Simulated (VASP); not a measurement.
# Timings for CaHg2: PBE, r²SCAN and more

The system is a crystal of composition CaHg2. A run at the r²SCAN level (3 atoms, 5×5×7 k mesh) took 2.3 min in VASP, with 1 MPI rank on an Intel Xeon Platinum 8488C (Sapphire Rapids). Every run below took under five minutes.

Cell: 3 atoms, space group P-3m1, edges of 5.406, 5.406 and 3.590 Å, angles of 90°, 90° and 120°, 30.28 Å³ per atom. Single points with forces and stress, computed with VASP 6.6.1. Settings: no spin polarisation.

| Method | Basis | k mesh | Gap (eV) | Pressure (GPa) | Largest force (eV/Å) | Wall time | Hardware | Notes |
| --- | --- | --- | --- | --- | --- | --- | --- | --- |
| PBE | PAW (Ca_sv, Hg), 520 eV | 3×3×4 | none | 0.2 | 0.096 | 32 s | 1 MPI rank, Intel Xeon Platinum 8375C (Ice Lake) |  |
| PBEsol | PAW (Ca_sv, Hg), 500 eV | 5×5×6 | none | −2.0 | 0.050 | 40 s | 1 MPI rank, AMD EPYC 7R13 (Zen 3) | also fields on a grid |
| r²SCAN | PAW (Ca_sv, Hg), 520 eV | 5×5×7 | none | −1.0 | 0.024 | 2.3 min | 1 MPI rank, Intel Xeon Platinum 8488C (Sapphire Rapids) |  |

No ratio to PBE is drawn for r²SCAN, since the runs differ in hardware and settings. The time of r²SCAN includes a first step with PBE, which took 30 s. A busy host probably lengthened the run of PBEsol.

Each step of the r²SCAN run was launched with `mpirun -np 1 vasp_std > vasp.out`.

Times are wall-clock times, each measured once on a host shared with other jobs, which makes it rough. Results belong to these settings; their convergence is not shown here.
